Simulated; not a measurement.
# The cost of calculations on CH6AlLiOSi

CH6AlLiOSi (SMILES [Li][O][AlH][CH2][SiH3]) has 11 atoms, and is taken here as neutral and with spin multiplicity 1. A run at the CCSD(T)/def2-SVP level (103 basis functions) needed 4.5 s, on 2 threads of an Intel Xeon Platinum 8375C (Ice Lake). Every run below took under ten seconds.

Neighbour distances include: Al–O 1.68 Å, Si–C 1.87 Å, Al–C 1.98 Å, Li–O 1.64 Å. Single points, computed with an electronic-structure code. Hardware for each run: 2 threads of an Intel Xeon Platinum 8375C (Ice Lake).

| Method | Basis | Energy (hartree) | Correlation energy (hartree) | Wall time | Notes |
| --- | --- | --- | --- | --- | --- |
| MP2 | def2-TZVPP (249 functions) | −655.35989 | −0.67230 | 4.2 s | 12 frozen orbitals |
| CCSD(T) | def2-SVP (103 functions) | −654.92896 | −0.57166 | 4.5 s | 12 frozen orbitals |

No ratio is drawn from the two times, since the runs differ in settings.

Another geometry was used too. Neighbour distances include: Al–O 1.64 Å, Si–C 1.89 Å, Al–C 2.01 Å, Li–O 1.59 Å. Single point, computed with an electronic-structure code. Settings: def2-SVP (103 functions); no search from other starts. r²SCAN-D4 took 1.6 s on 2 threads of an Intel Xeon Platinum 8375C (Ice Lake). Result: energy −656.09045 hartree.

The CCSD(T)/def2-SVP run was launched with `dft run input.yaml --threads 2 --pin off --max-ram 4350MiB --events-out events.jsonl --progress --plain --runs-dir runs`.

Times are wall-clock times, each measured once on a shared host, where other jobs can slow it. The program was a development build of December 2026, and later builds may differ in speed. Unless noted, its times include a search for a lower state from other starts. Results belong to these settings; their convergence is not shown here.
